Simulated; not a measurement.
# Timings for C5H2BrN3: r²SCAN, CCSD(T) and more

C5H2BrN3 (SMILES N#Cc1cncc(Br)n1) has 11 atoms, and is taken here as neutral and with spin multiplicity 1. A run at the CCSD(T)/def2-SVP level (154 basis functions) took 33 s, on 2 threads of an Intel Xeon 6975P-C (Granite Rapids). Every run below took under a minute.

Neighbour distances: C–Br 1.90 Å, C–N 1.16 to 1.34 Å, C–C 1.41 to 1.44 Å, C–H 1.10 Å. Single points, computed with an electronic-structure code. Each run used 2 threads of an Intel Xeon 6975P-C (Granite Rapids).

| Method | Basis | Energy (hartree) | Correlation energy (hartree) | Wall time | Notes |
| --- | --- | --- | --- | --- | --- |
| MP2 | def2-TZVPP (324 functions) | −2927.97392 | −1.61528 | 15 s | 17 frozen orbitals |
| CCSD(T) | def2-SVP (154 functions) | −2927.05043 | −1.41005 | 33 s | 17 frozen orbitals |

No ratio is drawn from the two times, since the runs differ in settings.

Another geometry was used too. Neighbour distances: C–Br 1.89 Å, C–N 1.14 to 1.33 Å, C–C 1.40 to 1.42 Å, C–H 1.08 Å. Single point, computed with an electronic-structure code. Settings: def2-SVP (154 functions); no search from other starts. r²SCAN-D4 took 3.6 s on 2 threads of an Intel Xeon at 2.7 GHz. Result: energy −2929.32698 hartree, HOMO–LUMO gap 3.57 eV.

The CCSD(T)/def2-SVP run was launched with `dft run input.yaml --threads 2 --pin off --max-ram 5220MiB --events-out events.jsonl --progress --plain --runs-dir runs`.

Each time is the wall time of a single run on a shared host, where other jobs can slow it. The times of the program are those of a development build of December 2026. Unless noted, its times include a search for a lower state from other starts. The results hold for the settings shown, and need not be converged.
